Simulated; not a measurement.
Timings for C3H7F3GaN: r²SCAN, CCSD(T) and more

C3H7F3GaN (SMILES [CH3][Ga]([NH2])[CH2]C(F)(F)F) has 15 atoms, and is taken here as neutral and with spin multiplicity 1. A run at the CCSD(T)/def2-SVP level (165 basis functions) finished in 3.9 min, on 2 threads of an Arm Neoverse V1. Every run below took under five minutes.

Neighbour distances include: Ga–N 1.82 Å, Ga–C 1.97 to 2.00 Å, C–F 1.35 to 1.36 Å, C–C 1.50 Å. Single points, computed with an electronic-structure code. Each one ran with 2 threads of an Arm Neoverse V1.

Method   Basis                       Energy (hartree)  Correlation energy (hartree)  HOMO–LUMO gap (eV)  Dipole (D)  Wall time  Notes
PBE0     def2-SVPD (243 functions)   −2396.41417       –                             7.08                2.76        23 s       also forces
MP2      def2-TZVPP (363 functions)  −2395.64648       −1.69935                      –                   –           28 s       16 frozen orbitals
CCSD(T)  def2-SVP (165 functions)    −2394.55548       −1.42875                      –                   –           3.9 min    16 frozen orbitals

No ratio to PBE0/def2-SVPD is drawn for MP2/def2-TZVPP or CCSD(T)/def2-SVP, since the runs differ in settings.

Another geometry was used too. Neighbour distances include: Ga–N 1.81 Å, Ga–C 2.02 to 2.07 Å, C–F 1.34 to 1.38 Å, C–C 1.48 Å. Single point, computed with an electronic-structure code. Settings: def2-SVP (165 functions); no search from other starts. r²SCAN-D4 took 6.3 s on 2 threads of an Arm Neoverse V1. Result: energy −2396.86994 hartree, HOMO–LUMO gap 5.79 eV.

The CCSD(T)/def2-SVP run was launched with:
    dft run input.yaml --threads 2 --pin off --max-ram 5220MiB --events-out events.jsonl --progress --plain --runs-dir runs

Each time is the wall time of a single run on a shared host, where other jobs can slow it. The program was a development build of December 2026, and later builds may differ in speed. Unless noted, its times include a search for a lower state from other starts. The results hold for the settings shown, and need not be converged.
